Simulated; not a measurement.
# How long does CCSD(T) take for C2H7BS?

C2H7BS has 11 atoms, and is taken here as neutral and with spin multiplicity 1. A run at the CCSD(T)/def2-TZVPP level (233 basis functions) needed 75 s, on 4 threads of an Arm Neoverse V1. Every run below took under five minutes.

Neighbour distances include: B–S 1.78 Å, C–C 1.53 Å, B–C 1.56 Å, S–H 1.35 Å. The geometry need not be a minimum. Single points, run with an electronic-structure code. Hardware for each run: 4 threads of an Arm Neoverse V1.

| Method | Basis | Energy (hartree) | Correlation energy (hartree) | HOMO–LUMO gap (eV) | Wall time | Notes |
| --- | --- | --- | --- | --- | --- | --- |
| BLYP-D4 | def2-TZVPP (233 functions) | −503.48979 | – | – | 1.8 s |  |
| PBE-D4 | def2-TZVPP (233 functions) | −503.21688 | – | – | 1.8 s |  |
| B97M-V | def2-TZVPP (233 functions) | −503.45888 | – | – | 8.5 s |  |
| r²SCAN-D4 | def2-TZVPP (233 functions) | −503.44874 | – | – | 3.7 s |  |
| HF | STO-3G (31 functions) | −496.47081 | – | – | 0.10 s |  |
| B3LYP-D4 | def2-TZVPP (233 functions) | −503.58714 | – | – | 2.1 s |  |
| PBE0-D4 | def2-TZVPP (233 functions) | −503.27405 | – | 7.28 | 2.4 s |  |
| ωB97M-V | def2-TZVPP (233 functions) | −503.45352 | – | – | 7.0 s |  |
| B2PLYP | def2-TZVPP (233 functions) | −503.31026 | – | – | 4.5 s | 8 frozen orbitals |
| MP2 | def2-QZVPP (451 functions) | −502.80139 | −0.67857 | – | 16 s | 8 frozen orbitals |
| RPA@PBE | def2-TZVPP (233 functions) | −503.17083 | −1.10608 | – | 4.3 s | 8 frozen orbitals |
| CCSD(T) | def2-TZVPP (233 functions) | −502.82313 | −0.71643 | – | 75 s | 8 frozen orbitals |

With matching settings and hardware, B2PLYP/def2-TZVPP took about 2.5 times as long as PBE-D4/def2-TZVPP, RPA@PBE/def2-TZVPP about 2.4 times and CCSD(T)/def2-TZVPP about 42 times. No ratio to PBE-D4/def2-TZVPP is drawn for MP2/def2-QZVPP, since the runs differ in settings.

The CCSD(T)/def2-TZVPP run was launched with `dft run in.yaml --threads 4 --pin off --events-out ev --progress --plain --max-ram 9574MiB`.

Each time is the wall time of a single run on a host shared with other jobs, which makes it rough. The program was a development build of December 2026, and later builds may differ in speed. Unless noted, its times include a search for a lower state from other starts. The results hold for the settings shown, and need not be converged.
